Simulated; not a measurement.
How long does r²SCANh take for C2H4BFS?

C2H4BFS (SMILES FCC1BS1) has 9 atoms, and is taken here as neutral and with spin multiplicity 1. A geometry optimisation at the r²SCANh-D4/def2-SVP level (94 basis functions) took 36 s, on 2 threads of an Arm Neoverse V1.

Neighbour distances at the start include: C–S 1.74 Å, B–S 1.99 Å, C–F 1.41 Å, C–C 1.54 Å. Geometry optimisations, run with an electronic-structure code.

Method      Basis                    Energy (hartree)  Dipole (D)  Wall time  Hardware                    Notes
PBE-D4      STO-3G (33 functions)    −593.96017        0.24        22 s       1 thread, Arm Neoverse V2   unrestricted
r²SCANh-D4  def2-SVP (94 functions)  −601.06475        2.00        36 s       2 threads, Arm Neoverse V1

No cost ratio is given, since the runs differ in hardware and settings.

The r²SCANh-D4/def2-SVP run was launched with:
    dft run input.yaml --threads 2 --pin off --max-ram 3072MiB --backend cpu --events-out ev --progress --plain --runs-dir out

Times are wall-clock times, each measured once on a shared host, where other jobs can slow it. The program was a development build of December 2026, and later builds may differ in speed. Unless noted, its times include a search for a lower state from other starts. The results hold for the settings shown, and need not be converged.
